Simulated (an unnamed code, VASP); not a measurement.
# The cost of calculations on BAsO4

The system is a crystal of composition BAsO4. A relaxation of cell and atoms at the r²SCAN+rVV10 level (6 atoms, 6×6×4 k mesh) finished in 64 s in the unnamed code, on 2 threads of an Intel Xeon at 2.5 GHz (Skylake/Cascade Lake).

Starting cell: 6 atoms, space group P4/mmm, edges of 3.578, 3.578 and 5.889 Å, angles of 90°, 12.57 Å³ per atom. Relaxation of cell and atoms, computed with the unnamed code. Further output: fields on a grid. Settings: plane waves to 500 eV with PAW; a 6×6×4 k mesh; no spin polarisation. r²SCAN+rVV10 took 64 s on 2 threads of an Intel Xeon at 2.5 GHz (Skylake/Cascade Lake). Result: relaxed volume 12.50 Å³/atom, no gap.

The cell is the same as at the start above. Single point with forces, stress and fields on a grid, computed with VASP 6.6.1. Settings: plane waves to 520 eV with PAW (As, B, O); a 6×6×4 k mesh; no spin polarisation. PBEsol result: no gap, pressure 1.6 GPa, largest force 0.333 eV/Å.

The r²SCAN+rVV10 run was launched with `dft run input.yaml --threads 2 --pin off --max-ram 2211MiB --backend cpu --events-out ev --progress --plain --runs-dir out`.

Times are wall-clock times, each measured once on a shared host, where other jobs can slow it. The times of the unnamed code are those of a development build of December 2026. Results belong to these settings; their convergence is not shown here.
